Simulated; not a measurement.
# What LDA and CCSD(T) cost for Al2Si2H7F

Al2Si2H7F has 12 atoms, and is taken here as neutral and with spin multiplicity 1. A run at the CCSD(T)/def2-TZVPP level (297 basis functions) finished in 3.1 min, on 4 threads of an Arm Neoverse V1.

Neighbour distances include: Si–Si 2.35 Å, Al–Si 2.43 to 2.49 Å, Al–F 1.74 to 1.96 Å, Si–H 1.49 to 1.50 Å. Single points, run with an electronic-structure code. Each one ran with 4 threads of an Arm Neoverse V1.

| Method | Basis | Energy (hartree) | Correlation energy (hartree) | HOMO–LUMO gap (eV) | Dipole (D) | Wall time | Notes |
| --- | --- | --- | --- | --- | --- | --- | --- |
| LDA | def2-TZVPP (297 functions) | −1162.92501 | – | 2.70 | – | 1.9 s |  |
| BLYP-D4 | def2-TZVPP (297 functions) | −1168.04325 | – | 2.80 | – | 3.1 s |  |
| B97M-V | def2-TZVPP (297 functions) | −1167.75596 | – | 3.15 | – | 15 s |  |
| r²SCAN-D4 | def2-TZVPP (297 functions) | −1167.89558 | – | 3.23 | 3.30 | 7.0 s | also forces |
| HSE06-D4 | def2-TZVPP (297 functions) | −1167.44864 | – | 3.82 | – | 6.0 s |  |
| PBE0-D4 | def2-TZVPP (297 functions) | −1167.47956 | – | 4.57 | – | 4.9 s |  |
| ωB97X-V | def2-TZVPP (297 functions) | −1167.83968 | – | 8.64 | – | 13 s |  |
| B2PLYP | def2-TZVPP (297 functions) | −1167.50486 | – | – | – | 8.5 s | 21 frozen orbitals |
| MP2 | def2-QZVPP (547 functions) | −1166.11975 | −0.71725 | – | – | 32 s | 21 frozen orbitals |
| RPA@PBE | def2-TZVPP (297 functions) | −1166.49858 | −1.21081 | – | – | 7.5 s | 21 frozen orbitals |
| CCSD(T) | def2-TZVPP (297 functions) | −1166.12059 | −0.75530 | – | – | 3.1 min | 21 frozen orbitals |

At the same numerical settings on the same kind of machine, B2PLYP/def2-TZVPP took about 4.6 times as long as LDA/def2-TZVPP, RPA@PBE/def2-TZVPP about 4.1 times and CCSD(T)/def2-TZVPP about 100 times. No ratio to LDA/def2-TZVPP is drawn for r²SCAN-D4/def2-TZVPP or MP2/def2-QZVPP, since the runs differ in settings.

The CCSD(T)/def2-TZVPP run was launched with `dft run in.yaml --threads 4 --pin off --events-out ev --progress --plain --max-ram 10444MiB`.

Times are wall-clock times, each measured once on a shared host, where other jobs can slow it. The program was a development build of December 2026, and later builds may differ in speed. Unless noted, its times include a search for a lower state from other starts. Results belong to these settings; their convergence is not shown here.
